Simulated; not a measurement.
# CH2ClFGe: results and run times by method

CH2ClFGe (SMILES [F][Ge-]1[CH2][Cl+]1) has 6 atoms, and is taken here as neutral and with spin multiplicity 1. A run at the CCSD(T)/def2-TZVP level (159 basis functions) took 84 s, on 2 threads of an Intel Xeon at 2.5 GHz (Skylake/Cascade Lake). Every run below took under five minutes.

Neighbour distances include: Ge–Cl 2.67 Å, Ge–F 1.79 Å, Ge–C 2.05 Å, C–Cl 1.84 Å. Single points, run with an electronic-structure code. Each run used 2 threads of an Intel Xeon at 2.5 GHz (Skylake/Cascade Lake).
- PBE0 (def2-TZVPD, 195 functions; also forces): 16 s; energy −2675.89713 hartree, HOMO–LUMO gap 5.25 eV, dipole 2.52 D
- CCSD(T) (def2-TZVP, 159 functions; 16 frozen orbitals): 84 s; energy −2674.31809 hartree, correlation energy −0.89361 hartree

No ratio is drawn from the two times, since the runs differ in settings.

Another geometry was used too. Neighbour distances include: Ge–Cl 2.49 Å, Ge–F 1.83 Å, Ge–C 2.06 Å, C–Cl 1.80 Å. Single point, run with an electronic-structure code. Settings: def2-SVP (88 functions); no search from other starts. r²SCAN-D4 took 2.4 s on 2 threads of an Intel Xeon at 2.5 GHz (Skylake/Cascade Lake). Result: energy −2675.75331 hartree.

The CCSD(T)/def2-TZVP run was launched with `dft run input.yaml --threads 2 --pin off --max-ram 4350MiB --events-out events.jsonl --progress --plain --runs-dir runs`.

Times are wall-clock times, each measured once on a host shared with other jobs, which makes it rough. The program was a development build of December 2026, and later builds may differ in speed. Unless noted, its times include a search for a lower state from other starts. Results belong to these settings; their convergence is not shown here.
